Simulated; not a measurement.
How long does CCSD(T) take for C3H13NSiZr?

C3H13NSiZr has 19 atoms, and is taken here as neutral and with spin multiplicity 1. A run at the CCSD(T)/def2-SVP level (170 basis functions) took 20 s, on 4 threads of an Intel Xeon 6975P-C (Granite Rapids), building on an earlier run.

Neighbour distances include: Zr–Si 3.28 Å, Zr–N 2.05 Å, Zr–C 2.23 Å, Si–N 1.76 Å. Single points, computed with an electronic-structure code. Settings: no search from other starts; core potential; started from an earlier run. Hardware for each run: 4 threads of an Intel Xeon 6975P-C (Granite Rapids).

Method      Basis                      Energy (hartree)  Correlation energy (hartree)  HOMO–LUMO gap (eV)  Dipole (D)  Wall time  Notes
PBE-D4      def2-TZVP (279 functions)  −513.19266        –                             4.01                1.16        2.5 s      also forces
r²SCAN-D4   def2-TZVP (279 functions)  −513.46041        –                             4.55                –           3.4 s
HF          def2-TZVP (279 functions)  −511.20836        –                             12.07               –           1.8 s
PBE0-D4     def2-TZVP (279 functions)  −513.22196        –                             6.30                –           3.0 s
r²SCAN0-D4  def2-TZVP (279 functions)  −513.39834        –                             6.65                –           4.2 s
MP2         def2-TZVP (279 functions)  −512.38369        −1.17533                      –                   –           3.5 s      9 frozen orbitals
RPA@PBE     def2-TZVP (279 functions)  −513.07863        −1.95548                      –                   –           6.5 s      9 frozen orbitals
CCSD(T)     def2-SVP (170 functions)   −511.98397        −1.08557                      –                   –           20 s       9 frozen orbitals

No ratio to PBE-D4/def2-TZVP is drawn for the higher levels, since the runs differ in settings.

The CCSD(T)/def2-SVP run was launched with:
    dft run in.yaml --threads 4 --pin off --events-out ev --progress --plain --max-ram 4787MiB

Times are wall-clock times, each measured once on a host shared with other jobs, which makes it rough. The times of the program are those of a development build of December 2026. The results hold for the settings shown, and need not be converged.
